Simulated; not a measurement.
# Timings for LiMgN2H2Br: HF and r²SCAN

LiMgN2H2Br has 7 atoms, and is taken here as neutral and with spin multiplicity 1. A run at the r²SCAN-D4/def2-SVP level (97 basis functions) finished in 4.5 s, on 1 thread of an Arm Neoverse V1.

Neighbour distances include: Mg–Br 2.40 Å, Li–Br 2.42 Å, Mg–N 2.01 Å, Li–Mg 2.89 Å. Single points, run with an electronic-structure code. Hardware for each run: 1 thread of an Arm Neoverse V1.
- r²SCAN-D4 (def2-SVP, 97 functions; no search from other starts): 4.5 s; energy −2891.83361 hartree
- HF (STO-3G, 44 functions): 0.34 s; energy −2857.77958 hartree

No cost ratio is given, since the runs differ in settings.

The r²SCAN-D4/def2-SVP run was launched with `dft run input.yaml --threads 1 --pin off --max-ram 2610MiB --events-out events.jsonl --progress --plain --runs-dir runs`.

Each time is the wall time of a single run on a host shared with other jobs, which makes it rough. The program was a development build of December 2026, and later builds may differ in speed. Unless noted, its times include a search for a lower state from other starts. The results hold for the settings shown, and need not be converged.
